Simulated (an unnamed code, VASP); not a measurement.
# BeTe at 4 levels of theory: results, times and hardware

The system is a crystal of composition BeTe. A run at the HSE06 level (2 atoms, 6×6×6 k mesh) took 17 s in the unnamed code, on 2 threads of an Arm Neoverse V1.

Cell: 2 atoms, space group Fm-3m, edges of 3.795 Å, angles of 60°, 19.32 Å³ per atom. Single points with forces and stress, run with the unnamed code. Settings: a 6×6×6 k mesh; no spin polarisation.

| Method | Basis | Gap (eV) | Pressure (GPa) | Wall time | Hardware | Notes |
| --- | --- | --- | --- | --- | --- | --- |
| PBE | PAW, 420 eV | none | −0.3 | 0.42 s | 4 threads, Arm Neoverse V1 |  |
| r²SCAN | PAW, 500 eV | none | 0.1 | 1.4 s | 4 threads, Arm Neoverse N1 |  |
| HSE06 | PAW, 420 eV | none | −1.4 | 17 s | 2 threads, Arm Neoverse V1 | also fields on a grid |

No ratio to PBE is drawn for r²SCAN or HSE06, since the runs differ in hardware and settings.

Starting cell: 2 atoms, space group Fm-3m, edges of 3.791 Å, angles of 60°, 19.26 Å³ per atom. Relaxation of cell and atoms, computed with VASP 6.6.1. Settings: plane waves to 600 eV with PAW (Be, Te); a 5×5×5 k mesh; no spin polarisation; PBE0. Result: relaxed volume 18.99 Å³/atom, no gap.

Starting cell: 2 atoms, space group Fm-3m, edges of 3.957 Å, angles of 60°, 21.91 Å³ per atom. Relaxation of cell and atoms, computed with the unnamed code. Further output: DOS, Bader charges, populations and fields on a grid. Settings: plane waves to 500 eV with PAW; a 10×10×10 k mesh; no spin polarisation; started from an earlier run. r²SCAN took 16 s on 2 threads of an Arm Neoverse V1. Result: relaxed volume 19.37 Å³/atom, no gap.

The HSE06 run was launched with `dft run input.yaml --threads 2 --pin off --max-ram 2211MiB --backend cpu --events-out ev --progress --plain --runs-dir out`.

Times are wall-clock times, each measured once on a shared host, where other jobs can slow it. The times of the unnamed code are those of a development build of December 2026. The results hold for the settings shown, and need not be converged.
